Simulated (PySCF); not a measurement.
The cost of calculations on C7H9BN2

C7H9BN2 (SMILES CC#[N+][BH2-]c1ccccn1) has 19 atoms, and is taken here as neutral and with spin multiplicity 1. An NMR calculation at the PBE0/pcSseg-1 level (215 basis functions) needed 1.8 min in PySCF, on 1 thread of an Intel Xeon at 2.5 GHz. Every run below took under five minutes.

Neighbour distances include: C–N 1.15 to 1.35 Å, C–C 1.39 to 1.45 Å, B–N 1.54 Å, B–C 1.61 Å. NMR calculations, run with PySCF 2.14.0 (with in-house routines). Settings: pcSseg-1 (215 functions); density fitting. Each one ran with 1 thread of an Intel Xeon at 2.5 GHz.

Method    Mean C shielding (ppm)  Mean H shielding (ppm)  HOMO–LUMO gap (eV)  Wall time  Notes
PBE0      61.8                    26.17                   6.37                1.8 min    continuum solvent, dimethylsulfoxide
mPW1PW91  63.4                    26.44                   5.52                1.8 min

No cost ratio is given, since the runs differ in settings.

Each time is the wall time of a single run on a shared host, where other jobs can slow it. The results hold for the settings shown, and need not be converged.
